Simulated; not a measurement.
What HF and r²SCAN cost for GePNH6O

GePNH6O (SMILES N[PH2+][GeH-][OH]) has 10 atoms, and is taken here as neutral and with spin multiplicity 1. A run at the r²SCAN-D4/def2-SVP level (108 basis functions) needed 2.4 s, on 2 threads of an Arm Neoverse V1. Every run below took under ten seconds.

Neighbour distances include: Ge–P 2.65 Å, Ge–O 1.82 Å, P–N 1.67 Å, Ge–H 1.68 Å. Single points, run with an electronic-structure code. Hardware for each run: 2 threads of an Arm Neoverse V1.

Method     Basis                     Energy (hartree)  Wall time  Notes
r²SCAN-D4  def2-SVP (108 functions)  −2551.36085       2.4 s      no search from other starts
HF         STO-3G (43 functions)     −2519.66160       0.22 s

No ratio is drawn from the two times, since the runs differ in settings.

The r²SCAN-D4/def2-SVP run was launched with:
    dft run input.yaml --threads 2 --pin off --max-ram 4350MiB --events-out events.jsonl --progress --plain --runs-dir runs

Times are wall-clock times, each measured once on a host shared with other jobs, which makes it rough. The times of the program are those of a development build of December 2026. Unless noted, its times include a search for a lower state from other starts. The results hold for the settings shown, and need not be converged.
